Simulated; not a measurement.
# The cost of calculations on C4H16BNSi2

C4H16BNSi2 (SMILES BN([SiH](C)C)[SiH](C)C) has 24 atoms, and is taken here as neutral and with spin multiplicity 1. A run at the CCSD(T)/def2-TZVPP level (494 basis functions) took 56 s, on one NVIDIA H100 GPU and 4 threads of an AMD EPYC 7R13 (Zen 3). Every run below took under a minute.

Neighbour distances include: Si–N 1.76 to 1.77 Å, Si–C 1.86 to 1.87 Å, B–N 1.41 Å, Si–H 1.49 Å. Single points, computed with an electronic-structure code. Hardware for each run: one NVIDIA H100 GPU and 4 threads of an AMD EPYC 7R13 (Zen 3).

| Method | Basis | Energy (hartree) | Correlation energy (hartree) | HOMO–LUMO gap (eV) | Dipole (D) | Wall time | Notes |
| --- | --- | --- | --- | --- | --- | --- | --- |
| LDA | def2-TZVPP (494 functions) | −816.26098 | – | 5.27 | – | 3.5 s |  |
| BLYP-D4 | def2-TZVPP (494 functions) | −820.77344 | – | 5.44 | – | 3.4 s |  |
| B97M-V | def2-TZVPP (494 functions) | −820.74970 | – | 5.98 | – | 5.5 s |  |
| r²SCAN-D4 | def2-TZVPP (494 functions) | −820.68677 | – | 6.01 | 1.75 | 4.5 s | also forces |
| BHLYP-D4 | def2-TZVPP (494 functions) | −820.76794 | – | 9.68 | – | 4.7 s |  |
| HSE06-D4 | def2-TZVPP (494 functions) | −820.32214 | – | 6.80 | – | 5.5 s |  |
| PBE0-D4 | def2-TZVPP (494 functions) | −820.35246 | – | 7.58 | – | 3.9 s |  |
| PBE-QIDH | def2-TZVPP (494 functions) | −820.13876 | – | – | – | 5.5 s | 16 frozen orbitals |
| MP2 | def2-QZVPP (962 functions) | −819.42602 | −1.36214 | – | – | 8.5 s | 16 frozen orbitals |
| RPA@PBE | def2-TZVPP (494 functions) | −820.16275 | −2.21838 | – | – | 3.1 s | 16 frozen orbitals |
| CCSD(T) | def2-TZVPP (494 functions) | −819.46088 | −1.42709 | – | – | 56 s | 16 frozen orbitals |

No ratio to LDA/def2-TZVPP is drawn for the higher levels, because of different settings or a GPU on a shared host.

The CCSD(T)/def2-TZVPP run was launched with `dft run in.yaml --threads 4 --pin off --events-out ev --progress --plain --max-ram 46080MiB --backend cuda --devices 0, --max-vram 37GiB`.

Each time is the wall time of a single run on a shared host, where other jobs can slow it. Other jobs may have used the GPU too. The times of the program are those of a development build of December 2026. Unless noted, its times include a search for a lower state from other starts. The results hold for the settings shown, and need not be converged.
